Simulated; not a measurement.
# How long does r²SCAN take for PdGe?

The system is a crystal of composition PdGe. A relaxation of cell and atoms at the r²SCAN level (8 atoms, 6×10×6 k mesh) finished in 2.3 min, on 4 threads of an Intel Xeon Platinum 8223CL (Skylake/Cascade Lake). Every run below took under five minutes.

Starting cell: 8 atoms, space group Pnma, edges of 5.874, 3.558 and 6.346 Å, angles of 90°, 16.58 Å³ per atom. Relaxations of cell and atoms, run with an electronic-structure code. Settings: a 6×10×6 k mesh; no spin polarisation. Each run used 4 threads of an Intel Xeon Platinum 8223CL (Skylake/Cascade Lake).
- LDA (plane waves to 420 eV with PAW): 85 s; relaxed volume 15.43 Å³/atom, no gap
- PBEsol (plane waves to 420 eV with PAW): 96 s; relaxed volume 15.82 Å³/atom, no gap
- r²SCAN (plane waves to 500 eV with PAW): 2.3 min; relaxed volume 16.13 Å³/atom, no gap

No ratio to LDA is drawn for r²SCAN, since the runs differ in settings.

The r²SCAN run was launched with `dft run input.yaml --threads 4 --pin off --max-ram 10240MiB --backend cpu --events-out ev --progress --plain --runs-dir out`.

Each time is the wall time of a single run on a host shared with other jobs, which makes it rough. The times of the program are those of a development build of December 2026. The results hold for the settings shown, and need not be converged.
